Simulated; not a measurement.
How long does CCSD(T) take for AlNH4O?

AlNH4O has 7 atoms, and is taken here as neutral and with spin multiplicity 1. A run at the CCSD(T)/def2-TZVPP level (160 basis functions) needed 15 s, on 2 threads of an Arm Neoverse V2. Every run below took under a minute.

Neighbour distances: Al–O 1.76 Å, Al–N 2.22 Å, O–H 0.96 Å, N–H 1.01 to 1.02 Å. Single points, computed with an electronic-structure code. Each one ran with 2 threads of an Arm Neoverse V2.

Method     Basis                       Energy (hartree)  Correlation energy (hartree)  HOMO–LUMO gap (eV)  Wall time  Notes
BLYP-D4    def2-TZVPP (160 functions)  −374.91768        –                             –                   1.2 s
PBE-D4     def2-TZVPP (160 functions)  −374.65198        –                             –                   1.1 s
B97M-V     def2-TZVPP (160 functions)  −374.84015        –                             –                   5.0 s
r²SCAN-D4  def2-TZVPP (160 functions)  −374.83456        –                             –                   2.4 s
B3LYP-D4   def2-TZVPP (160 functions)  −374.96898        –                             –                   1.6 s
PBE0-D4    def2-TZVPP (160 functions)  −374.67476        –                             4.65                1.5 s
ωB97M-V    def2-TZVPP (160 functions)  −374.87035        –                             –                   4.8 s
B2PLYP     def2-TZVPP (160 functions)  −374.72588        –                             –                   2.4 s      7 frozen orbitals
MP2        def2-QZVPP (304 functions)  −374.27757        −0.58617                      –                   8.5 s      7 frozen orbitals
RPA@PBE    def2-TZVPP (160 functions)  −374.52323        −0.87953                      –                   3.2 s      7 frozen orbitals
CCSD(T)    def2-TZVPP (160 functions)  −374.26503        −0.58727                      –                   15 s       7 frozen orbitals

At the same numerical settings on the same kind of machine, B2PLYP/def2-TZVPP took about 2.1 times as long as PBE-D4/def2-TZVPP, RPA@PBE/def2-TZVPP about 2.8 times and CCSD(T)/def2-TZVPP about 13 times. No ratio to PBE-D4/def2-TZVPP is drawn for MP2/def2-QZVPP, since the runs differ in settings.

The CCSD(T)/def2-TZVPP run was launched with:
    dft run in.yaml --threads 2 --pin off --events-out ev --progress --plain --max-ram 4352MiB

Each time is the wall time of a single run on a shared host, where other jobs can slow it. The times of the program are those of a development build of December 2026. Unless noted, its times include a search for a lower state from other starts. The results hold for the settings shown, and need not be converged.
